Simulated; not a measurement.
The cost of calculations on TiO2

TiO2 has 3 atoms, and is taken here with a charge of +1 and with spin multiplicity 2. A run at the CCSD(T)/def2-TZVPP level (126 basis functions) took 14 s, on 4 threads of an Arm Neoverse V1, building on an earlier run. Every run below took under a minute.

Neighbour distances: Ti–O 1.78 Å, O–O 1.46 Å. Single points, run with an electronic-structure code. Settings: unrestricted. Each one ran with 4 threads of an Arm Neoverse V1.

Method     Basis                       Energy (hartree)  Correlation energy (hartree)  Wall time  Notes
PBE-D4     def2-TZVP (107 functions)   −999.27653        –                             1.6 s      no search from other starts; started from an earlier run
r²SCAN-D4  def2-TZVP (107 functions)   −999.53302        –                             3.6 s      no search from other starts; started from an earlier run
PBE0-D4    def2-TZVP (107 functions)   −999.26315        –                             8.0 s
CCSD(T)    def2-TZVPP (126 functions)  −998.74525        −0.88642                      14 s       7 frozen orbitals; no search from other starts; started from an earlier run

No ratio to PBE-D4/def2-TZVP is drawn for r²SCAN-D4/def2-TZVP, PBE0-D4/def2-TZVP or CCSD(T)/def2-TZVPP, because of different settings or a start from an earlier run. The T1 diagnostic reaches 0.046, so coupled cluster is less dependable here than usual.

The CCSD(T)/def2-TZVPP run was launched with:
    dft run in.yaml --threads 4 --pin off --events-out ev --progress --plain --max-ram 3916MiB

Each time is the wall time of a single run on a shared host, where other jobs can slow it. The program was a development build of December 2026, and later builds may differ in speed. Unless noted, its times include a search for a lower state from other starts. The results hold for the settings shown, and need not be converged.
